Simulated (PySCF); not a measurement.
# C5H6ClNS at 2 levels of theory: results, times and hardware

C5H6ClNS (SMILES CSc1ccc(Cl)[nH]1) has 14 atoms, and is taken here as neutral and with spin multiplicity 1. A run at the B3LYP/def2-SVP level (150 basis functions) took 9.1 s in PySCF, on 1 thread of an Arm Neoverse V1. Every run below took under a minute.

Neighbour distances include: C–Cl 1.71 Å, C–S 1.75 to 1.81 Å, C–N 1.36 Å, C–C 1.37 to 1.41 Å. NMR calculation, computed with PySCF 2.14.0 (with in-house routines). Settings: pcSseg-1 (180 functions); density fitting; continuum solvent, tetrahydrofuran. B97-2 took 22 s on 1 thread of an Arm Neoverse V1. Result: mean C shielding 90.9 ppm, mean H shielding 27.18 ppm, HOMO–LUMO gap 6.04 eV.

The geometry is the same as above. Single point, computed with PySCF 2.14.0 (with in-house routines). Settings: def2-SVP (150 functions); density fitting; continuum solvent, tetrahydrofuran. B3LYP took 9.1 s on 1 thread of an Arm Neoverse V1. Result: energy −1106.85146 hartree, HOMO–LUMO gap 6.05 eV, dipole 2.06 D.

Each time is the wall time of a single run on a host shared with other jobs, which makes it rough. The results hold for the settings shown, and need not be converged.
